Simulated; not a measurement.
# What HF and r²SCAN cost for C3H7GeNO

C3H7GeNO (SMILES [GeH3][N]=CC1CO1) has 13 atoms, and is taken here as neutral and with spin multiplicity 1. A run at the r²SCAN-D4/def2-SVP level (137 basis functions) finished in 1.8 s, on 4 threads of an Arm Neoverse V2.

Neighbour distances include: Ge–N 1.81 Å, C–O 1.39 to 1.40 Å, C–N 1.25 Å, C–C 1.48 Å. Single points, computed with an electronic-structure code. Hardware for each run: 4 threads of an Arm Neoverse V2.

| Method | Basis | Energy (hartree) | Wall time | Notes |
| --- | --- | --- | --- | --- |
| r²SCAN-D4 | def2-SVP (137 functions) | −2324.84025 | 1.8 s | no search from other starts |
| HF | STO-3G (50 functions) | −2295.57582 | 0.16 s |  |

No cost ratio is given, since the runs differ in settings.

The r²SCAN-D4/def2-SVP run was launched with `dft run input.yaml --threads 4 --pin off --max-ram 7830MiB --events-out events.jsonl --progress --plain --runs-dir runs`.

Each time is the wall time of a single run on a shared host, where other jobs can slow it. The program was a development build of December 2026, and later builds may differ in speed. Unless noted, its times include a search for a lower state from other starts. The results hold for the settings shown, and need not be converged.
